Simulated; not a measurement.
# Timings for MoI4: PBE, PBE0 and more

MoI4 has 5 atoms, and is taken here with a charge of +1 and with spin multiplicity 2. A run at the PBE0-D4/def2-TZVP level (240 basis functions) needed 98 s, on 4 threads of an Intel Xeon Platinum 8375C (Ice Lake). Every run below took under five minutes.

Neighbour distances: Mo–I 2.59 Å. Single points, run with an electronic-structure code. Settings: def2-TZVP (240 functions); unrestricted; no search from other starts; core potential. Each one ran with 4 threads of an Intel Xeon Platinum 8375C (Ice Lake).

| Method | Energy (hartree) | Wall time | Notes |
| --- | --- | --- | --- |
| PBE-D4 | −1258.96342 | 16 s | started from an earlier run |
| r²SCAN-D4 | −1259.46196 | 41 s | started from an earlier run |
| PBE0-D4 | −1258.98896 | 98 s |  |

No ratio to PBE-D4 is drawn for r²SCAN-D4 or PBE0-D4, because of different settings or a start from an earlier run.

The PBE0-D4 run was launched with `dft run in.yaml --threads 4 --pin off --events-out ev --progress --plain --max-ram 8704MiB`.

Times are wall-clock times, each measured once on a shared host, where other jobs can slow it. The times of the program are those of a development build of December 2026. Results belong to these settings; their convergence is not shown here.
